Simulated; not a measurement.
# Timings for Si2Cl2: PBE0 and CCSD(T)

Si2Cl2 (SMILES [Cl+]1[Si-]2[Cl+][Si-]12) has 4 atoms, and is taken here as neutral and with spin multiplicity 1. A run at the CCSD(T)/def2-TZVP level (148 basis functions) took 8.7 s, on 1 thread of an AMD EPYC 9R45 (Zen 5). Every run below took under ten seconds.

Neighbour distances: Si–Cl 2.36 Å, Si–Si 2.36 Å. Single points, run with an electronic-structure code. Each one ran with 1 thread of an AMD EPYC 9R45 (Zen 5).
- PBE0 (def2-TZVPD, 178 functions; also forces): 3.3 s; energy −1498.90949 hartree, HOMO–LUMO gap 4.43 eV, dipole 1.25 D
- CCSD(T) (def2-TZVP, 148 functions; 20 frozen orbitals): 8.7 s; energy −1497.56560 hartree, correlation energy −0.65646 hartree

No cost ratio is given, since the runs differ in settings.

The CCSD(T)/def2-TZVP run was launched with `dft run input.yaml --threads 1 --pin off --max-ram 2610MiB --events-out events.jsonl --progress --plain --runs-dir runs`.

Each time is the wall time of a single run on a host shared with other jobs, which makes it rough. The program was a development build of December 2026, and later builds may differ in speed. Unless noted, its times include a search for a lower state from other starts. The results hold for the settings shown, and need not be converged.
